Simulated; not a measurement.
C3H11NO2Si: results and run times by method

C3H11NO2Si (SMILES CC[Si](O)(O)NC) has 18 atoms, and is taken here as neutral and with spin multiplicity 1. A run at the CCSD(T)/def2-SVP level (157 basis functions) took 57 s, on 4 threads of an Arm Neoverse V1. Every run below took under a minute.

Neighbour distances include: Si–O 1.68 to 1.69 Å, Si–N 1.74 Å, Si–C 1.88 Å, C–N 1.45 Å. Single points, run with an electronic-structure code. Each one ran with 4 threads of an Arm Neoverse V1.

Method   Basis                       Energy (hartree)  Correlation energy (hartree)  Wall time  Notes
MP2      def2-TZVPP (382 functions)  −614.75626        −1.34656                      17 s       11 frozen orbitals
CCSD(T)  def2-SVP (157 functions)    −614.08077        −1.17062                      57 s       11 frozen orbitals

No cost ratio is given, since the runs differ in settings.

Another geometry was used too. Neighbour distances include: Si–O 1.63 to 1.64 Å, Si–N 1.72 Å, Si–C 1.90 Å, C–N 1.45 Å. Single point, computed with an electronic-structure code. Settings: def2-SVP (157 functions); no search from other starts. r²SCAN-D4 took 2.4 s on 4 threads of an Arm Neoverse V1. Result: energy −615.21479 hartree.

The CCSD(T)/def2-SVP run was launched with:
    dft run input.yaml --threads 4 --pin off --max-ram 7830MiB --events-out events.jsonl --progress --plain --runs-dir runs

Times are wall-clock times, each measured once on a shared host, where other jobs can slow it. The times of the program are those of a development build of December 2026. Unless noted, its times include a search for a lower state from other starts. Results belong to these settings; their convergence is not shown here.
